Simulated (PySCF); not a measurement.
# The cost of calculations on C6H5Cl

C6H5Cl (SMILES ClC12C3C4C3C1C42) has 12 atoms, and is taken here as neutral and with spin multiplicity 1. A run at the PBE0/def2-SVP level (127 basis functions) finished in 4.9 s in PySCF, on 1 thread of an Arm Neoverse V2.

Neighbour distances: C–Cl 1.72 Å, C–C 1.50 to 1.54 Å, C–H 1.07 Å. NMR calculation, computed with PySCF 2.14.0 (with in-house routines). Settings: pcSseg-1 (151 functions); density fitting; continuum solvent, dichloromethane. WP04 took 12 s on 1 thread of an Arm Neoverse V2. Result: mean C shielding 132.3 ppm, mean H shielding 29.29 ppm, HOMO–LUMO gap 6.92 eV.

The geometry is the same as above. Single point, run with PySCF 2.14.0 (with in-house routines). Settings: def2-SVP (127 functions); density fitting; continuum solvent, dichloromethane. PBE0 took 4.9 s on 1 thread of an Arm Neoverse V2. Result: energy −690.94497 hartree, HOMO–LUMO gap 8.24 eV, dipole 2.16 D.

Times are wall-clock times, each measured once on a host shared with other jobs, which makes it rough. The results hold for the settings shown, and need not be converged.
